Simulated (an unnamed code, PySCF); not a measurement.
# C5H9AlS at 3 levels of theory: results, times and hardware

C5H9AlS (SMILES C#CC[S+]1C[CH2][AlH2-]1) has 16 atoms, and is taken here as neutral and with spin multiplicity 1. An NMR calculation at the PBE0/pcSseg-1 level (178 basis functions) finished in PySCF, on 1 thread of an Arm Neoverse N1.

Neighbour distances include: Al–S 2.50 Å, C–S 1.83 to 1.84 Å, Al–C 2.03 Å, C–C 1.20 to 1.54 Å. Single points, computed with the unnamed code. Each one ran with 4 threads of an Arm Neoverse V1.

| Method | Basis | Energy (hartree) | Wall time | Notes |
| --- | --- | --- | --- | --- |
| r²SCAN-D4 | def2-SVP (151 functions) | −835.96068 | 2.4 s | no search from other starts |
| HF | STO-3G (52 functions) | −824.38118 | 0.22 s |  |

No cost ratio is given, since the runs differ in settings.

Neighbour distances include: Al–S 2.50 Å, C–S 1.83 to 1.84 Å, Al–C 2.03 Å, C–C 1.20 to 1.54 Å. NMR calculation with field gradients, run with PySCF 2.14.0 (with in-house routines). Settings: pcSseg-1 (178 functions); density fitting. Result: mean C shielding 139.2 ppm, mean H shielding 28.47 ppm, HOMO–LUMO gap 6.96 eV.

The r²SCAN-D4/def2-SVP run was launched with `dft run input.yaml --threads 4 --pin off --max-ram 7830MiB --events-out events.jsonl --progress --plain --runs-dir runs`.

Each time is the wall time of a single run on a shared host, where other jobs can slow it. The unnamed code was a development build of December 2026, and later builds may differ in speed. Unless noted, its times include a search for a lower state from other starts. Results belong to these settings; their convergence is not shown here.
